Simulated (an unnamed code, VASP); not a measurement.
How long does r²SCAN take for MgRhF5?

The system is a crystal of composition MgRhF5. A relaxation of cell and atoms at the r²SCAN+rVV10 level (7 atoms, 6×6×4 k mesh) took 28 min in VASP, with 1 MPI rank on an Intel Xeon.

Starting cell: 7 atoms, space group P4/mmm, edges of 3.501, 3.501 and 5.576 Å, angles of 90°, 9.76 Å³ per atom. Relaxation of cell and atoms, run with VASP 6.6.1. Settings: plane waves to 660 eV with PAW (F, Mg, Rh_pv); a 6×6×4 k mesh; no spin polarisation. r²SCAN+rVV10 took 28 min with 1 MPI rank on an Intel Xeon. Result: relaxed volume 9.59 Å³/atom, no gap.

The time of r²SCAN+rVV10 includes a first relaxation with PBE, which took 7.3 min.

Starting cell: 7 atoms, space group P4/mmm, edges of 3.497, 3.497 and 6.094 Å, angles of 90°, 10.65 Å³ per atom. Relaxation of cell and atoms, run with the unnamed code. Further output: fields on a grid. Settings: plane waves to 420 eV with PAW; a 6×6×4 k mesh; no spin polarisation; PBEsol. Result: relaxed volume 9.76 Å³/atom, no gap.

Each step of the r²SCAN+rVV10 run was launched with:
    mpirun -np 1 vasp_std > vasp.out

Times are wall-clock times, each measured once on a host shared with other jobs, which makes it rough. Results belong to these settings; their convergence is not shown here.
